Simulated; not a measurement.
# C2H8B2O: results and run times by method

C2H8B2O (SMILES BCCBO) has 13 atoms, and is taken here as neutral and with spin multiplicity 1. A run at the CCSD(T)/def2-TZVPP level (267 basis functions) needed 2.9 min, on 4 threads of an Arm Neoverse V2. Every run below took under five minutes.

Neighbour distances include: B–O 1.35 Å, C–C 1.53 Å, B–C 1.55 to 1.57 Å, O–H 0.96 Å. Single points, run with an electronic-structure code. Each run used 4 threads of an Arm Neoverse V2.

| Method | Basis | Energy (hartree) | Correlation energy (hartree) | HOMO–LUMO gap (eV) | Dipole (D) | Wall time | Notes |
| --- | --- | --- | --- | --- | --- | --- | --- |
| PBE-D4 | def2-TZVPP (267 functions) | −205.76816 | – | 4.39 | 1.33 | 2.4 s | also forces |
| r²SCAN-D4 | def2-TZVPP (267 functions) | −205.92554 | – | 5.09 | 1.35 | 4.2 s | also forces |
| B3LYP-D4 | def2-TZVPP (267 functions) | −206.08356 | – | 6.37 | 1.35 | 4.1 s | also forces |
| PBE0-D4 | def2-TZVPP (267 functions) | −205.80080 | – | 6.80 | – | 2.8 s |  |
| ωB97X-V | def2-TZVPP (267 functions) | −205.99339 | – | 11.43 | – | 7.5 s |  |
| B2PLYP | def2-TZVPP (267 functions) | −205.87055 | – | – | – | 5.5 s | 5 frozen orbitals |
| MP2 | def2-QZVPP (525 functions) | −205.58930 | −0.84343 | – | – | 26 s | 5 frozen orbitals |
| CCSD(T) | def2-TZVPP (267 functions) | −205.60517 | −0.86929 | – | – | 2.9 min | 5 frozen orbitals |

With matching settings and hardware, r²SCAN-D4/def2-TZVPP took about 1.7 times as long as PBE-D4/def2-TZVPP, and B3LYP-D4/def2-TZVPP about 1.7 times. No ratio to PBE-D4/def2-TZVPP is drawn for the other higher levels, since the runs differ in settings.

The CCSD(T)/def2-TZVPP run was launched with `dft run in.yaml --threads 4 --pin off --events-out ev --progress --plain --max-ram 10444MiB`.

Each time is the wall time of a single run on a host shared with other jobs, which makes it rough. The program was a development build of December 2026, and later builds may differ in speed. Unless noted, its times include a search for a lower state from other starts. Results belong to these settings; their convergence is not shown here.
